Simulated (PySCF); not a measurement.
# Timings for C6H10: CAM-B3LYP and PBE0

C6H10 (SMILES C=CC1CCC1) has 16 atoms, and is taken here as neutral and with spin multiplicity 1. A TDDFT calculation at the PBE0/def2-SVPD level (200 basis functions) needed 25 s in PySCF, on 1 thread of an Arm Neoverse V2.

Neighbour distances: C–C 1.32 to 1.55 Å, C–H 1.08 to 1.09 Å. TDDFT calculation with polarisability and fields on a grid, run with PySCF 2.14.0 (with in-house routines). Settings: def2-SVPD (200 functions); density fitting. PBE0 (6 singlets and 2 triplets) took 25 s on 1 thread of an Arm Neoverse V2. Result: lowest singlet excitation 7.13 eV, HOMO–LUMO gap 7.68 eV.

Another geometry was used too. Neighbour distances: C–C 1.33 to 1.55 Å, C–H 1.09 to 1.10 Å. TDDFT calculation with polarisability, run with PySCF 2.14.0 (with in-house routines). Settings: def2-SVPD (200 functions); density fitting; continuum solvent, acetone. CAM-B3LYP (6 singlets) took 26 s on 1 thread of an Arm Neoverse V2. Result: lowest singlet excitation 7.08 eV, HOMO–LUMO gap 10.00 eV.

Times are wall-clock times, each measured once on a shared host, where other jobs can slow it. Results belong to these settings; their convergence is not shown here.
